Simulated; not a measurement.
# The cost of calculations on GaSiHO

GaSiHO has 4 atoms, and is taken here as neutral and with spin multiplicity 3, which need not be its ground state. A run at the CCSDT(Q)/cc-pVDZ level (64 basis functions) finished in 2.2 min, on 1 thread of an Arm Neoverse N1. Every run below took under five minutes.

Neighbour distances: Ga–Si 2.34 Å, Ga–O 1.73 Å, O–H 0.95 Å. Single points, run with an electronic-structure code. Settings: cc-pVDZ (64 functions). Hardware for each run: 1 thread of an Arm Neoverse N1.

| Method | Energy (hartree) | Correlation energy (hartree) | Dipole (D) | Wall time | Notes |
| --- | --- | --- | --- | --- | --- |
| PBE | −2289.57732 | – | – | 3.7 s | unrestricted |
| r²SCAN | −2290.01712 | – | 2.81 | 12 s | unrestricted; also forces |
| HF | −2287.56654 | – | – | 2.6 s | unrestricted |
| B3LYP | −2290.15841 | – | – | 6.0 s | unrestricted |
| HSE06 | −2289.62954 | – | – | 6.5 s | unrestricted |
| PBE0 | −2289.63923 | – | 2.79 | 7.0 s | unrestricted; also forces |
| PBE-QIDH | −2289.11353 | – | – | 6.5 s | 20 frozen orbitals; unrestricted |
| RPA@PBE | −2288.02496 | −0.50028 | – | 6.0 s | 20 frozen orbitals; unrestricted |
| SC-NEVPT2(10,10) | −2287.84600 | – | – | 45 s | frozen core; restricted open-shell |
| CCSD(T) | −2287.89981 | −0.33327 | – | 27 s | 20 frozen orbitals; unrestricted; also forces |
| CCSDT(Q) | −2287.90240 | −0.33585 | – | 2.2 min | 20 frozen orbitals; unrestricted |

No ratio to PBE is drawn for the higher levels, because of different settings or searches for a lower state. CCSDT(Q) lies 2.59 millihartree below CCSD(T).

The CCSDT(Q) run was launched with `dft run in.yaml --threads 1 --pin off --events-out ev --progress --plain --max-ram 2393MiB`.

Times are wall-clock times, each measured once on a shared host, where other jobs can slow it. The times of the program are those of a development build of December 2026. Unless noted, its times include a search for a lower state from other starts. Results belong to these settings; their convergence is not shown here.
